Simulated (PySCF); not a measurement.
# Timings for C5H5FOS: KT2, mPW1PW91 and more

C5H5FOS (SMILES C#CC1(F)CCS1=O) has 13 atoms, and is taken here as neutral and with spin multiplicity 1. An NMR calculation at the mPW1PW91/pcSseg-1 level (168 basis functions) needed 17 s in PySCF, on 1 thread of an Arm Neoverse V2. Every run below took under a minute.

Neighbour distances include: S–O 1.45 Å, C–S 1.87 to 1.94 Å, C–F 1.37 Å, C–C 1.20 to 1.53 Å. NMR calculations, run with PySCF 2.14.0 (with in-house routines). Settings: density fitting. Each run used 1 thread of an Arm Neoverse V2.
- KT2 (6-31G*, 126 functions): 23 s; mean C shielding 132.9 ppm, mean H shielding 29.42 ppm, HOMO–LUMO gap 3.96 eV
- BHandHLYP (6-31G*, 126 functions): 14 s; mean C shielding 133.2 ppm, mean H shielding 29.67 ppm, HOMO–LUMO gap 8.44 eV
- mPW1PW91 (pcSseg-1, 168 functions; also field gradients): 17 s; mean C shielding 115.8 ppm, mean H shielding 28.74 ppm, HOMO–LUMO gap 6.11 eV

At the same numerical settings on the same kind of machine, BHandHLYP/6-31G* took about 0.60 times as long as KT2/6-31G*. A ratio under one can come from fewer iterations or a quieter host. No ratio to KT2/6-31G* is drawn for mPW1PW91/pcSseg-1, since the runs differ in settings.

Times are wall-clock times, each measured once on a host shared with other jobs, which makes it rough. Results belong to these settings; their convergence is not shown here.
